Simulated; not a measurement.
# How long does CCSD(T) take for CH3CuN?

CH3CuN (SMILES C=[N][CuH-]) has 6 atoms, and is taken here with a charge of −1 and with spin multiplicity 1. A run at the CCSD(T)/def2-SVPD level (98 basis functions) needed 54 s, on 1 thread of an AMD EPYC (Zen 3).

Neighbour distances: Cu–N 1.84 Å, C–N 1.26 Å, Cu–H 1.54 Å, C–H 1.14 Å. Single points, run with an electronic-structure code. Each one ran with 1 thread of an AMD EPYC (Zen 3).
- PBE0 (def2-TZVPD, 149 functions; also forces): 15 s; energy −1734.86671 hartree, HOMO–LUMO gap 4.36 eV
- MP2 (def2-TZVPPD, 192 functions; 7 frozen orbitals): 22 s; energy −1734.28677 hartree, correlation energy −1.29798 hartree
- CCSD(T) (def2-SVPD, 98 functions; 7 frozen orbitals): 54 s; energy −1733.43452 hartree, correlation energy −0.77730 hartree

No ratio to PBE0/def2-TZVPD is drawn for MP2/def2-TZVPPD or CCSD(T)/def2-SVPD, since the runs differ in settings.

Another geometry was used too. Neighbour distances: Cu–N 1.77 Å, C–N 1.23 Å, Cu–H 1.49 Å, C–H 1.12 to 1.13 Å. Single point, computed with an electronic-structure code. Settings: def2-SVPD (98 functions); no search from other starts. r²SCAN-D4 took 6.8 s on 1 thread of an AMD EPYC (Zen 3). Result: energy −1734.82267 hartree.

The CCSD(T)/def2-SVPD run was launched with `dft run input.yaml --threads 1 --pin off --max-ram 2610MiB --events-out events.jsonl --progress --plain --runs-dir runs`.

Times are wall-clock times, each measured once on a shared host, where other jobs can slow it. The times of the program are those of a development build of December 2026. Unless noted, its times include a search for a lower state from other starts. Results belong to these settings; their convergence is not shown here.
